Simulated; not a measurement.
# Mg3O4 at 8 levels of theory: results, times and hardware

Mg3O4 has 7 atoms, and is taken here with a charge of −1 and with spin multiplicity 2. A run at the RPA@PBE/def2-TZVPD level (265 basis functions) finished in 48 s, on 4 threads of an AMD EPYC, building on an earlier run.

Neighbour distances: Mg–Mg 2.75 to 3.00 Å, Mg–O 1.90 to 2.45 Å, O–O 1.43 to 1.44 Å. Single points, computed with an electronic-structure code. Settings: def2-TZVPD (265 functions); unrestricted; no search from other starts; started from an earlier run. Each run used 4 threads of an AMD EPYC.

| Method | Energy (hartree) | Correlation energy (hartree) | Wall time | Notes |
| --- | --- | --- | --- | --- |
| BLYP-D4 | −901.33715 | – | 26 s |  |
| PBE-D4 | −900.66600 | – | 30 s | also forces |
| B97M-V | −901.09144 | – | 69 s |  |
| r²SCAN-D4 | −901.10736 | – | 93 s |  |
| PBE0-D4 | −900.68617 | – | 68 s |  |
| PBE-QIDH | −900.52796 | – | 59 s | 7 frozen orbitals |
| MP2 | −899.96916 | −1.54564 | 43 s | 7 frozen orbitals |
| RPA@PBE | −900.68595 | −2.36741 | 48 s | 7 frozen orbitals |

No ratio to PBE-D4 is drawn for the higher levels, since the runs differ in settings. The highest filled level lies above zero in at least one run, where the extra charge is then held only by the finite basis. ⟨S²⟩ of the unrestricted determinant reaches 1.33, against 0.75 for a pure spin state.

The RPA@PBE run was launched with `dft run in.yaml --threads 4 --pin off --events-out ev --progress --plain --max-ram 8704MiB`.

Times are wall-clock times, each measured once on a shared host, where other jobs can slow it. The times of the program are those of a development build of December 2026. The results hold for the settings shown, and need not be converged.
